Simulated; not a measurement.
# How long does HSE06 take for TiGa31As32?

The system is a supercell of composition TiGa31As32 with a charge of −2 per cell. A run at the HSE06 level (64 atoms, 1×1×1 shifted k mesh) needed 92 s, on one NVIDIA H100 GPU and 11 threads of an AMD EPYC 7R13 (Zen 3). Every run below took under five minutes.

Cell: 64 atoms, edges of 11.320 Å, angles of 90°, 22.67 Å³ per atom. Single points with forces, populations, fields on a grid and analysis of states, run with an electronic-structure code. Settings: a 1×1×1 shifted k mesh; spin-polarised; symmetry off. Each one ran with one NVIDIA H100 GPU and 11 threads of an AMD EPYC 7R13 (Zen 3).

| Method | Basis | Gap (eV) | Largest force (eV/Å) | Net moment (μB) | Wall time |
| --- | --- | --- | --- | --- | --- |
| r²SCAN | PAW, 500 eV | 0.13 | 0.380 | 3.00 | 13 s |
| HSE06 | PAW, 420 eV | – | 0.580 | – | 92 s |

No cost ratio is given, since the runs differ in settings. At one k point in this cell, the results of HSE06 may be off.

The HSE06 run was launched with `dft run in.yaml --threads 11 --pin off --max-ram 112100MiB --runs-dir r --events-out ev --progress --plain --backend cuda --devices 0, --max-vram 75GiB`.

Each time is the wall time of a single run on a shared host, where other jobs can slow it. Other jobs may have used the GPU too. The times of the program are those of a development build of December 2026. With spin, its times can include a search for a lower state. Gaps lie between the cell's highest filled and lowest empty level on the k mesh. The results hold for the settings shown, and need not be converged.
